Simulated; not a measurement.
# C2H7NO2 at 8 levels of theory: results, times and hardware

C2H7NO2 (SMILES OCNCO) has 12 atoms, and is taken here as neutral and with spin multiplicity 1. A run at the CCSD(T)/def2-TZVPP level (253 basis functions) took 3.3 min, on 4 threads of an Arm Neoverse V1. Every run below took under five minutes.

Neighbour distances include: C–O 1.41 to 1.44 Å, C–N 1.41 to 1.44 Å, O–H 0.96 to 0.97 Å, N–H 1.01 Å. Single points, computed with an electronic-structure code. Each one ran with 4 threads of an Arm Neoverse V1.

| Method | Basis | Energy (hartree) | Correlation energy (hartree) | HOMO–LUMO gap (eV) | Dipole (D) | Wall time | Notes |
| --- | --- | --- | --- | --- | --- | --- | --- |
| PBE-D4 | def2-TZVPP (253 functions) | −285.41041 | – | 5.66 | 2.81 | 2.4 s | also forces |
| r²SCAN-D4 | def2-TZVPP (253 functions) | −285.58211 | – | 6.77 | 2.88 | 4.6 s | also forces |
| B3LYP-D4 | def2-TZVPP (253 functions) | −285.75182 | – | 7.42 | 2.95 | 4.0 s | also forces |
| PBE0-D4 | def2-TZVPP (253 functions) | −285.42258 | – | 8.05 | – | 2.6 s |  |
| ωB97X-V | def2-TZVPP (253 functions) | −285.64482 | – | 12.40 | – | 7.0 s |  |
| B2PLYP | def2-TZVPP (253 functions) | −285.51976 | – | – | – | 5.0 s | 5 frozen orbitals |
| MP2 | def2-QZVPP (495 functions) | −285.22333 | −1.11803 | – | – | 25 s | 5 frozen orbitals |
| CCSD(T) | def2-TZVPP (253 functions) | −285.20289 | −1.11108 | – | – | 3.3 min | 5 frozen orbitals |

At the same numerical settings on the same kind of machine, r²SCAN-D4/def2-TZVPP took about 1.9 times as long as PBE-D4/def2-TZVPP, and B3LYP-D4/def2-TZVPP about 1.7 times. No ratio to PBE-D4/def2-TZVPP is drawn for the other higher levels, since the runs differ in settings.

The CCSD(T)/def2-TZVPP run was launched with `dft run in.yaml --threads 4 --pin off --events-out ev --progress --plain --max-ram 10444MiB`.

Each time is the wall time of a single run on a host shared with other jobs, which makes it rough. The program was a development build of December 2026, and later builds may differ in speed. Unless noted, its times include a search for a lower state from other starts. Results belong to these settings; their convergence is not shown here.
